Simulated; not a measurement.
# CH7AlBGaSi at 11 levels of theory: results, times and hardware

CH7AlBGaSi (SMILES [BH2][Ga]1[CH2][SiH2][AlH]1) has 12 atoms, and is taken here as neutral and with spin multiplicity 1. A run at the CCSD(T)/def2-TZVPP level (292 basis functions) finished in 5.6 min, on 4 threads of an Arm Neoverse V1. Every run below took under ten minutes.

Neighbour distances include: Ga–Al 2.57 Å, Ga–C 2.02 Å, Ga–B 2.05 Å, Al–Si 2.46 Å. Single points, computed with an electronic-structure code. Hardware for each run: 4 threads of an Arm Neoverse V1.

| Method | Basis | Energy (hartree) | Correlation energy (hartree) | HOMO–LUMO gap (eV) | Dipole (D) | Wall time | Notes |
| --- | --- | --- | --- | --- | --- | --- | --- |
| BLYP-D4 | def2-TZVPP (292 functions) | −2523.95939 | – | 1.64 | – | 3.6 s |  |
| revPBE-D4 | def2-TZVPP (292 functions) | −2523.67047 | – | 1.69 | – | 3.4 s |  |
| B97M-V | def2-TZVPP (292 functions) | −2523.42786 | – | 1.86 | – | 16 s |  |
| r²SCAN-D4 | def2-TZVPP (292 functions) | −2523.80545 | – | 1.95 | 0.69 | 8.0 s | also forces |
| HSE06-D4 | def2-TZVPP (292 functions) | −2523.32627 | – | 2.48 | – | 6.5 s |  |
| LC-ωPBE | def2-TZVPP (292 functions) | −2523.43137 | – | 7.52 | – | 4.6 s |  |
| PBE0-D4 | def2-TZVPP (292 functions) | −2523.34467 | – | 3.22 | – | 6.0 s |  |
| PBE-QIDH | def2-TZVPP (292 functions) | −2522.80887 | – | – | – | 11 s | 21 frozen orbitals |
| MP2 | def2-QZVPP (553 functions) | −2521.72610 | −0.97331 | – | – | 54 s | 21 frozen orbitals |
| RPA@PBE | def2-TZVPP (292 functions) | −2521.84768 | −1.23734 | – | – | 8.5 s | 21 frozen orbitals |
| CCSD(T) | def2-TZVPP (292 functions) | −2521.47614 | −0.78137 | – | – | 5.6 min | 21 frozen orbitals |

With matching settings and hardware, PBE-QIDH/def2-TZVPP took about 3.1 times as long as BLYP-D4/def2-TZVPP, RPA@PBE/def2-TZVPP about 2.4 times and CCSD(T)/def2-TZVPP about 95 times. No ratio to BLYP-D4/def2-TZVPP is drawn for r²SCAN-D4/def2-TZVPP or MP2/def2-QZVPP, since the runs differ in settings.

The CCSD(T)/def2-TZVPP run was launched with `dft run in.yaml --threads 4 --pin off --events-out ev --progress --plain --max-ram 10444MiB`.

Times are wall-clock times, each measured once on a shared host, where other jobs can slow it. The times of the program are those of a development build of December 2026. Unless noted, its times include a search for a lower state from other starts. The results hold for the settings shown, and need not be converged.
